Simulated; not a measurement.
# ZnGeSiH3: results and run times by method

ZnGeSiH3 (SMILES [SiH2]=[Ge][ZnH]) has 6 atoms, and is taken here as neutral and with spin multiplicity 2. A run at the r²SCAN-D4/def2-SVP level (96 basis functions) finished in 8.7 s, on 2 threads of an AMD EPYC 7R43 (Zen 3).

Neighbour distances: Zn–Ge 2.41 Å, Ge–Si 2.28 Å, Zn–H 1.63 Å, Si–H 1.48 to 1.49 Å. Single points, run with an electronic-structure code. Settings: unrestricted. Each run used 2 threads of an AMD EPYC 7R43 (Zen 3).
- r²SCAN-D4 (def2-SVP, 96 functions; no search from other starts): 8.7 s; energy −4146.95746 hartree
- HF (STO-3G, 48 functions): 41 s; energy −4096.45725 hartree

No ratio is drawn from the two times, since the runs differ in settings. ⟨S²⟩ of the unrestricted determinant reaches 2.36, against 0.75 for a pure spin state.

The r²SCAN-D4/def2-SVP run was launched with `dft run input.yaml --threads 2 --pin off --max-ram 4350MiB --events-out events.jsonl --progress --plain --runs-dir runs`.

Each time is the wall time of a single run on a shared host, where other jobs can slow it. The times of the program are those of a development build of December 2026. Unless noted, its times include a search for a lower state from other starts. Results belong to these settings; their convergence is not shown here.
